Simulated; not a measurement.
What HF and r²SCAN cost for GaAlSiH4

GaAlSiH4 has 7 atoms, and is taken here as neutral and with spin multiplicity 3, which need not be its ground state. A run at the r²SCAN-D4/def2-SVP level (88 basis functions) finished in 12 s, on 1 thread of an Arm Neoverse N1. Every run below took under a minute.

Neighbour distances: Ga–Si 2.43 Å, Ga–Al 2.65 Å, Si–H 1.58 Å, Al–H 1.57 to 1.61 Å. Single points, run with an electronic-structure code. Settings: unrestricted. Each one ran with 1 thread of an Arm Neoverse N1.

Method     Basis                    Energy (hartree)  Wall time  Notes
r²SCAN-D4  def2-SVP (88 functions)  −2458.59394       12 s       no search from other starts
HF         STO-3G (40 functions)    −2427.82204       14 s

No cost ratio is given, since the runs differ in settings.

The r²SCAN-D4/def2-SVP run was launched with:
    dft run input.yaml --threads 1 --pin off --max-ram 2610MiB --events-out events.jsonl --progress --plain --runs-dir runs

Times are wall-clock times, each measured once on a shared host, where other jobs can slow it. The times of the program are those of a development build of December 2026. Unless noted, its times include a search for a lower state from other starts. Results belong to these settings; their convergence is not shown here.
